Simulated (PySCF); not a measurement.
# C6H11Br at 2 levels of theory: results, times and hardware

C6H11Br (SMILES BrCC1CCCC1) has 18 atoms, and is taken here as neutral and with spin multiplicity 1. An NMR calculation at the PBE0/pcSseg-1 level (198 basis functions) finished in 35 s in PySCF, on 1 thread of an Arm Neoverse V2. Every run below took under a minute.

Neighbour distances: C–Br 1.95 Å, C–C 1.52 to 1.54 Å, C–H 1.09 to 1.10 Å. NMR calculation, run with PySCF 2.14.0 (with in-house routines). Settings: pcSseg-1 (198 functions); density fitting; continuum solvent, chloroform. PBE0 took 35 s on 1 thread of an Arm Neoverse V2. Result: mean C shielding 149.1 ppm, mean H shielding 29.49 ppm, HOMO–LUMO gap 8.19 eV.

The geometry is the same as above. Single point, run with PySCF 2.14.0 (with in-house routines). Settings: def2-SVP (171 functions); density fitting; continuum solvent, tetrahydrofuran. B97-D took 13 s on 1 thread of an Arm Neoverse V2. Result: energy −2810.06530 hartree, HOMO–LUMO gap 5.93 eV, dipole 2.39 D.

Times are wall-clock times, each measured once on a shared host, where other jobs can slow it. Results belong to these settings; their convergence is not shown here.
